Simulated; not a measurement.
The cost of calculations on Li4Te2

Li4Te2 has 6 atoms, and is taken here as neutral and with spin multiplicity 3, which need not be its ground state. A run at the PBE0-D4/def2-TZVP level (156 basis functions) needed 1.9 s, on 4 threads of an AMD EPYC 9B45 (Zen 5). Every run below took under ten seconds.

Neighbour distances: Li–Te 2.54 to 2.73 Å. Single points, run with an electronic-structure code. Settings: def2-TZVP (156 functions); unrestricted; no search from other starts; core potential. Each one ran with 4 threads of an AMD EPYC 9B45 (Zen 5).

Method     Energy (hartree)  Wall time  Notes
PBE-D4     −566.20091        1.1 s      started from an earlier run
r²SCAN-D4  −566.49632        2.6 s      started from an earlier run
PBE0-D4    −566.25492        1.9 s

No ratio to PBE-D4 is drawn for r²SCAN-D4 or PBE0-D4, because of different settings or a start from an earlier run.

The PBE0-D4 run was launched with:
    dft run in.yaml --threads 4 --pin off --events-out ev --progress --plain --max-ram 3916MiB

Times are wall-clock times, each measured once on a host shared with other jobs, which makes it rough. The program was a development build of December 2026, and later builds may differ in speed. The results hold for the settings shown, and need not be converged.
